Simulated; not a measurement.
# Timings for CH6NOSc: LDA, CCSD(T) and more

CH6NOSc (SMILES [CH3][Sc]([NH2])[OH]) has 10 atoms, and is taken here as neutral and with spin multiplicity 1. A run at the CCSD(T)/def2-TZVPP level (241 basis functions) needed 2.4 min, on 4 threads of an Arm Neoverse V1. Every run below took under five minutes.

Neighbour distances include: Sc–O 1.87 Å, Sc–N 1.98 Å, Sc–C 2.21 Å, O–H 0.95 Å. Single points, computed with an electronic-structure code. Hardware for each run: 4 threads of an Arm Neoverse V1.

| Method | Basis | Energy (hartree) | Correlation energy (hartree) | HOMO–LUMO gap (eV) | Dipole (D) | Wall time | Notes |
| --- | --- | --- | --- | --- | --- | --- | --- |
| LDA | def2-TZVPP (241 functions) | −929.24475 | – | 2.93 | – | 1.3 s |  |
| BLYP-D4 | def2-TZVPP (241 functions) | −932.55041 | – | 2.84 | – | 2.1 s |  |
| B97M-V | def2-TZVPP (241 functions) | −932.34366 | – | 3.45 | – | 8.5 s |  |
| r²SCAN-D4 | def2-TZVPP (241 functions) | −932.44675 | – | 3.60 | 1.39 | 4.3 s | also forces |
| CAM-B3LYP-D4 | def2-TZVPP (241 functions) | −932.53486 | – | 7.46 | – | 3.3 s |  |
| HSE06-D4 | def2-TZVPP (241 functions) | −932.16945 | – | 4.49 | – | 3.0 s |  |
| PBE0-D4 | def2-TZVPP (241 functions) | −932.18721 | – | 5.27 | – | 2.8 s |  |
| B2PLYP | def2-TZVPP (241 functions) | −932.28124 | – | – | – | 5.5 s | 8 frozen orbitals |
| MP2 | def2-QZVPP (444 functions) | −931.67480 | −1.03751 | – | – | 16 s | 8 frozen orbitals |
| RPA@PBE | def2-TZVPP (241 functions) | −932.05424 | −1.51415 | – | – | 5.5 s | 8 frozen orbitals |
| CCSD(T) | def2-TZVPP (241 functions) | −931.63416 | −1.01885 | – | – | 2.4 min | 8 frozen orbitals |

On like hardware and at like settings, B2PLYP/def2-TZVPP took about 4.2 times as long as LDA/def2-TZVPP, RPA@PBE/def2-TZVPP about 4.2 times and CCSD(T)/def2-TZVPP about 110 times. No ratio to LDA/def2-TZVPP is drawn for r²SCAN-D4/def2-TZVPP or MP2/def2-QZVPP, since the runs differ in settings.

The CCSD(T)/def2-TZVPP run was launched with `dft run in.yaml --threads 4 --pin off --events-out ev --progress --plain --max-ram 10444MiB`.

Times are wall-clock times, each measured once on a shared host, where other jobs can slow it. The program was a development build of December 2026, and later builds may differ in speed. Unless noted, its times include a search for a lower state from other starts. The results hold for the settings shown, and need not be converged.
